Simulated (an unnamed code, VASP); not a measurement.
What PBE and PBE0 cost for Au

The system is a crystal of composition Au. A run at the PBE0 level (1 atom, 5×5×5 k mesh) needed 7.8 s in the unnamed code, on one NVIDIA H100 GPU and 2 threads of an AMD EPYC 7R13 (Zen 3).

Cell: 1 atom, space group Pm-3m, edges of 2.748 Å, angles of 90°, 20.76 Å³ per atom. Single points with forces and stress, run with the unnamed code. Settings: no spin polarisation.

Method    Basis        k mesh    Gap (eV)  Pressure (GPa)  Wall time  Hardware                                            Notes
PBE       PAW, 420 eV  10×10×10  none      0.2             1.1 s      1 thread, Intel Xeon at 2.3 GHz                     also fields on a grid
r²SCAN    PAW, 500 eV  10×10×10  none      −3.3            2.5 s      2 threads, Arm Neoverse V2                          also bands on a path and band characters
HF        PAW, 420 eV  5×5×5     none      10.9            20 s       2 threads, AMD EPYC 7571
PBE0      PAW, 420 eV  5×5×5     none      −1.2            7.8 s      1 × NVIDIA H100 + 2 threads, AMD EPYC 7R13 (Zen 3)
r²SCAN0   PAW, 500 eV  5×5×5     none      −2.9            18 s       2 threads, AMD EPYC 7571
r²SCAN50  PAW, 500 eV  5×5×5     none      −3.0            22 s       2 threads, AMD EPYC 7571
r²SCANh   PAW, 500 eV  5×5×5     none      −2.6            16 s       2 threads, AMD EPYC 7571

No ratio to PBE is drawn for the higher levels, since the runs differ in hardware and settings.

The starting cell is the same as above. Relaxations of cell and atoms, run with VASP 6.6.1. Settings: plane waves to 600 eV with PAW (Au); no spin polarisation.

Method  k mesh    Relaxed volume (Å³/atom)  Gap (eV)
PBE-D4  10×10×10  20.02                     none
HF      5×5×5     23.44                     none
B3LYP   5×5×5     22.01                     none

Starting cell: 1 atom, space group Pm-3m, edges of 2.706 Å, angles of 90°, 19.81 Å³ per atom. Relaxation of cell and atoms, computed with VASP 6.6.1. Settings: plane waves to 600 eV with PAW (Au); a 20×20×20 k mesh; no spin polarisation. r²SCAN result: relaxed volume 20.18 Å³/atom, no gap.

Each step of the r²SCAN (VASP) run was launched with:
    mpirun -np 1 vasp_std > vasp.out

Each time is the wall time of a single run on a shared host, where other jobs can slow it. Other jobs may have used the GPU too. The unnamed code was a development build of December 2026, and later builds may differ in speed. The 5×5×5 mesh is coarse, and a denser one would cost more. Results belong to these settings; their convergence is not shown here.
